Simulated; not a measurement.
Au2Br at 10 levels of theory: results, times and hardware

Au2Br has 3 atoms, and is taken here as neutral and with spin multiplicity 2. A run at the CCSD(T)/def2-SVP level (96 basis functions) needed 23 s, on 4 threads of an Arm Neoverse V2, building on an earlier run. Every run below took under a minute.

Neighbour distances: Au–Au 2.55 Å, Au–Br 2.38 Å. Single points, run with an electronic-structure code. Settings: unrestricted; no search from other starts; core potential; started from an earlier run. Hardware for each run: 4 threads of an Arm Neoverse V2.

Method      Basis                      Energy (hartree)  Correlation energy (hartree)  Wall time  Notes
BLYP-D4     def2-TZVP (128 functions)  −2845.67526       –                             3.1 s
PBE-D4      def2-TZVP (128 functions)  −2845.37021       –                             2.9 s
r²SCAN-D4   def2-TZVP (128 functions)  −2845.76756       –                             6.5 s
HF          def2-TZVP (128 functions)  −2842.03843       –                             2.0 s
HSE06-D4    def2-TZVP (128 functions)  −2845.35901       –                             4.2 s
r²SCAN0-D4  def2-TZVP (128 functions)  −2845.63697       –                             8.5 s
r²SCANh-D4  def2-TZVP (128 functions)  −2845.71435       –                             8.5 s
MP2         def2-TZVP (128 functions)  −2843.14595       −1.10751                      2.6 s      9 frozen orbitals
RPA@PBE     def2-TZVP (128 functions)  −2843.45307       −1.50422                      4.6 s      9 frozen orbitals
CCSD(T)     def2-SVP (96 functions)    −2842.61578       −0.90782                      23 s       9 frozen orbitals

No ratio to PBE-D4/def2-TZVP is drawn for the higher levels, because of different settings or a start from an earlier run.

The CCSD(T)/def2-SVP run was launched with:
    dft run in.yaml --threads 4 --pin off --events-out ev --progress --plain --max-ram 3916MiB

Each time is the wall time of a single run on a shared host, where other jobs can slow it. The program was a development build of December 2026, and later builds may differ in speed. Results belong to these settings; their convergence is not shown here.
